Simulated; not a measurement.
The cost of calculations on Li15PbS8

The system is a supercell of composition Li15PbS8. A run at the r²SCAN level (24 atoms, 3×3×3 k mesh) finished in 2.8 min, on 1 thread of an Arm Neoverse V2. Every run below took under five minutes.

Starting cell: 24 atoms, edges of 8.019 Å, angles of 60°, 15.19 Å³ per atom. Relaxation of the atoms, run with an electronic-structure code. Further output: populations and field gradients. Settings: plane waves to 420 eV with PAW; a 3×3×3 k mesh; spin-polarised. PBE took 92 s on 1 thread of an Arm Neoverse V2. Result: no gap, net moment 0.34 μB.

Cell: 24 atoms, edges of 8.019 Å, angles of 60°, 15.19 Å³ per atom. Its atoms' positions may differ from those above. Single point with forces, stress, populations and field gradients, run with an electronic-structure code. Settings: plane waves to 500 eV with PAW; a 3×3×3 k mesh; spin-polarised. r²SCAN took 2.8 min on 1 thread of an Arm Neoverse V2. Result: no gap, pressure 5.2 GPa, largest force 0.035 eV/Å, net moment 0.78 μB.

The r²SCAN run was launched with:
    dft run input.yaml --threads 1 --pin off --max-ram 3072MiB --backend cpu --events-out ev --progress --plain --runs-dir out

Each time is the wall time of a single run on a host shared with other jobs, which makes it rough. The program was a development build of December 2026, and later builds may differ in speed. With spin, its times can include a search for a lower state. The results hold for the settings shown, and need not be converged.
